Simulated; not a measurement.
# How long does r²SCAN take for Zn2SbN3?

The system is a crystal of composition Zn2SbN3. A relaxation of cell and atoms at the r²SCAN+rVV10 level (6 atoms, 12×12×4 k mesh) took 91 s, on 2 threads of an Arm Neoverse V2.

Starting cell: 6 atoms, space group P-6m2, edges of 3.626, 3.626 and 7.095 Å, angles of 90°, 90° and 120°, 13.46 Å³ per atom. Relaxation of cell and atoms, computed with an electronic-structure code. Settings: plane waves to 500 eV with PAW; a 12×12×4 k mesh; no spin polarisation. r²SCAN+rVV10 took 91 s on 2 threads of an Arm Neoverse V2. Result: relaxed volume 13.57 Å³/atom, no gap.

Starting cell: 6 atoms, space group P-6m2, edges of 3.635, 3.635 and 6.794 Å, angles of 90°, 90° and 120°, 12.96 Å³ per atom. Relaxation of cell and atoms, run with an electronic-structure code. Further output: fields on a grid. Settings: plane waves to 420 eV with PAW; a 6×6×4 k mesh; no spin polarisation. PBEsol took 29 s on 2 threads of an Arm Neoverse V2. Result: relaxed volume 13.46 Å³/atom, no gap.

The r²SCAN+rVV10 run was launched with `dft run input.yaml --threads 2 --pin off --max-ram 2211MiB --backend cpu --events-out ev --progress --plain --runs-dir out`.

Each time is the wall time of a single run on a host shared with other jobs, which makes it rough. The program was a development build of December 2026, and later builds may differ in speed. Results belong to these settings; their convergence is not shown here.
